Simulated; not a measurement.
# The cost of calculations on C3H5NO

C3H5NO has 10 atoms, and is taken here with a charge of +1 and with spin multiplicity 2. A run at the PBE0-DH/x2c-TZVPPall level (225 basis functions) needed 30 s, on 2 threads of an AMD EPYC 9B45 (Zen 5). Every run below took under a minute.

Neighbour distances include: C–O 1.41 to 1.42 Å, C–N 1.26 Å, C–C 1.47 Å, N–H 1.02 Å. Single point, run with an electronic-structure code. Settings: x2c-TZVPPall (225 functions); unrestricted. PBE0-DH (5 frozen orbitals) took 30 s on 2 threads of an AMD EPYC 9B45 (Zen 5). Result: energy −246.79644 hartree.

Another geometry was used too. Neighbour distances: C–O 1.76 Å, C–N 1.58 Å, C–C 1.83 to 1.84 Å, N–H 1.27 Å. No bond of normal length joins its 5 pieces, which come within 1.36 Å. The geometry need not be a minimum. Single point with forces, run with an electronic-structure code. Settings: def2-TZVPP (225 functions); unrestricted; no search from other starts. r²SCANh took 4.8 s on 2 threads of an AMD EPYC 9B45 (Zen 5). Result: energy −246.43567 hartree.

⟨S²⟩ of the unrestricted determinant reaches 1.00, against 0.75 for a pure spin state.

The PBE0-DH/x2c-TZVPPall run was launched with `dft run in.yaml --threads 2 --pin off --events-out ev --progress --plain --max-ram 4352MiB`.

Times are wall-clock times, each measured once on a host shared with other jobs, which makes it rough. The program was a development build of December 2026, and later builds may differ in speed. Unless noted, its times include a search for a lower state from other starts. The results hold for the settings shown, and need not be converged.
